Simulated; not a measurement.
# C2H8BNO: results and run times by method

C2H8BNO (SMILES BC(O)CN) has 13 atoms, and is taken here as neutral and with spin multiplicity 3, which need not be its ground state. A run at the r²SCAN50-D3(BJ)-ATM/aug-cc-pVTZ level (414 basis functions) needed 43 s, on 4 threads of an Arm Neoverse V2. Every run below took under a minute.

Neighbour distances include: C–O 1.41 Å, C–N 1.45 Å, C–C 1.53 Å, B–C 1.55 Å. Single points, run with an electronic-structure code. Settings: unrestricted. Each one ran with 4 threads of an Arm Neoverse V2.
- B3LYP5 (cc-pVTZ, 262 functions): 19 s; energy −235.58155 hartree
- r²SCAN50-D3(BJ)-ATM (aug-cc-pVTZ, 414 functions; density fitting; also forces): 43 s; energy −235.53277 hartree, dipole 4.75 D

No cost ratio is given, since the runs differ in settings.

The r²SCAN50-D3(BJ)-ATM/aug-cc-pVTZ run was launched with `dft run in.yaml --threads 4 --pin off --events-out ev --progress --plain --max-ram 10444MiB`.

Each time is the wall time of a single run on a shared host, where other jobs can slow it. The program was a development build of December 2026, and later builds may differ in speed. Unless noted, its times include a search for a lower state from other starts. Results belong to these settings; their convergence is not shown here.
